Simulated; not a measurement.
# What r²SCAN and revPBE0 cost for C4H11Ga

C4H11Ga (SMILES C[CH2][Ga]([CH3])[CH3]) has 16 atoms, and is taken here as neutral and with spin multiplicity 3, which need not be its ground state. A run at the revPBE0/6-31G level (85 basis functions) finished in 4.9 s, on 4 threads of an Intel Xeon Platinum 8259CL (Cascade Lake). Every run below took under ten seconds.

Neighbour distances: Ga–C 2.05 to 2.07 Å, C–C 1.54 Å, C–H 1.09 to 1.10 Å. Single point, computed with an electronic-structure code. Settings: def2-SVP (143 functions); unrestricted; no search from other starts. r²SCAN-D4 took 5.7 s on 2 threads of an Intel Xeon Platinum 8488C (Sapphire Rapids). Result: energy −2083.26489 hartree.

Another geometry was used too. Neighbour distances: Ga–C 1.94 to 2.00 Å, C–C 1.55 Å, C–H 1.02 to 1.21 Å. The geometry need not be a minimum. Single point with forces, run with an electronic-structure code. Settings: 6-31G (85 functions); unrestricted; no search from other starts; scalar-relativistic. revPBE0 took 4.9 s on 4 threads of an Intel Xeon Platinum 8259CL (Cascade Lake). Result: energy −2098.42055 hartree, dipole 2.30 D.

The revPBE0/6-31G run was launched with `dft run in.yaml --threads 4 --pin off --events-out ev --progress --plain --max-ram 4787MiB`.

Times are wall-clock times, each measured once on a host shared with other jobs, which makes it rough. The times of the program are those of a development build of December 2026. The results hold for the settings shown, and need not be converged.
